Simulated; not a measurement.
# Si3H3Br: results and run times by method

Si3H3Br has 7 atoms, and is taken here as neutral and with spin multiplicity 1. A run at the r²SCAN-D4/def2-SVP level (101 basis functions) took 7.5 s, on 1 thread of an AMD EPYC (Zen 3). Every run below took under ten seconds.

Neighbour distances: Si–Br 2.30 Å, Si–Si 2.27 Å, Si–H 1.49 to 1.64 Å. No bond of normal length joins SiHBr and Si2H2, which come within 2.16 Å. Single points, computed with an electronic-structure code. Hardware for each run: 1 thread of an AMD EPYC (Zen 3).

| Method | Basis | Energy (hartree) | HOMO–LUMO gap (eV) | Wall time | Notes |
| --- | --- | --- | --- | --- | --- |
| r²SCAN-D4 | def2-SVP (101 functions) | −3443.62824 | 0.82 | 7.5 s | no search from other starts |
| HF | STO-3G (48 functions) | −3403.04662 | – | 1.3 s |  |

No cost ratio is given, since the runs differ in settings.

The r²SCAN-D4/def2-SVP run was launched with `dft run input.yaml --threads 1 --pin off --max-ram 2610MiB --events-out events.jsonl --progress --plain --runs-dir runs`.

Each time is the wall time of a single run on a host shared with other jobs, which makes it rough. The times of the program are those of a development build of December 2026. Unless noted, its times include a search for a lower state from other starts. Results belong to these settings; their convergence is not shown here.
